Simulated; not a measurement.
C3H9NSi3: results and run times by method

C3H9NSi3 (SMILES C=C[SiH2][SiH2][SiH2]C#N) has 16 atoms, and is taken here as neutral and with spin multiplicity 1. A run at the CCSD(T)/def2-SVP level (155 basis functions) took 76 s, on 2 threads of an Intel Xeon at 2.5 GHz (Skylake/Cascade Lake). Every run below took under five minutes.

Neighbour distances include: Si–Si 2.35 to 2.36 Å, Si–C 1.86 to 1.87 Å, C–N 1.17 Å, C–C 1.34 Å. Single points, run with an electronic-structure code. Each one ran with 2 threads of an Intel Xeon at 2.5 GHz (Skylake/Cascade Lake).

Method   Basis                       Energy (hartree)  Correlation energy (hartree)  Wall time  Notes
MP2      def2-TZVPP (376 functions)  −1041.19539       −1.02809                      57 s       19 frozen orbitals
CCSD(T)  def2-SVP (155 functions)    −1040.62012       −0.95647                      76 s       19 frozen orbitals

No ratio is drawn from the two times, since the runs differ in settings.

Another geometry was used too. Neighbour distances include: Si–Si 2.32 to 2.33 Å, Si–C 1.87 to 1.88 Å, C–N 1.15 Å, C–C 1.32 Å. Single point, run with an electronic-structure code. Settings: def2-SVP (155 functions); no search from other starts. r²SCAN-D4 took 6.0 s on 2 threads of an Intel Xeon at 2.5 GHz (Skylake/Cascade Lake). Result: energy −1042.33380 hartree, HOMO–LUMO gap 5.50 eV.

The CCSD(T)/def2-SVP run was launched with:
    dft run input.yaml --threads 2 --pin off --max-ram 5220MiB --events-out events.jsonl --progress --plain --runs-dir runs

Each time is the wall time of a single run on a shared host, where other jobs can slow it. The program was a development build of December 2026, and later builds may differ in speed. Unless noted, its times include a search for a lower state from other starts. Results belong to these settings; their convergence is not shown here.
